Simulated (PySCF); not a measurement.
# The cost of calculations on C7H14Ge

C7H14Ge (SMILES CC(C)(C)CC#[C][GeH3]) has 22 atoms, and is taken here as neutral and with spin multiplicity 1. An NMR calculation at the PBE0/pcSseg-1 level (230 basis functions) finished in 99 s in PySCF, on 1 thread of an Arm Neoverse N1. Every run below took under five minutes.

Neighbour distances: Ge–C 1.89 Å, C–C 1.22 to 1.55 Å, Ge–H 1.54 Å, C–H 1.10 Å. NMR calculations, computed with PySCF 2.14.0 (with in-house routines). Settings: pcSseg-1 (230 functions); density fitting. Each run used 1 thread of an Arm Neoverse N1.
- PBE0 (continuum solvent, acetone; also field gradients): 99 s; mean C shielding 133.8 ppm, mean H shielding 29.37 ppm, HOMO–LUMO gap 7.95 eV
- ωB97X-D: 1.9 min; mean C shielding 133.8 ppm, mean H shielding 29.57 ppm, HOMO–LUMO gap 11.49 eV

No ratio is drawn from the two times, since the runs differ in settings.

Times are wall-clock times, each measured once on a shared host, where other jobs can slow it. The results hold for the settings shown, and need not be converged.
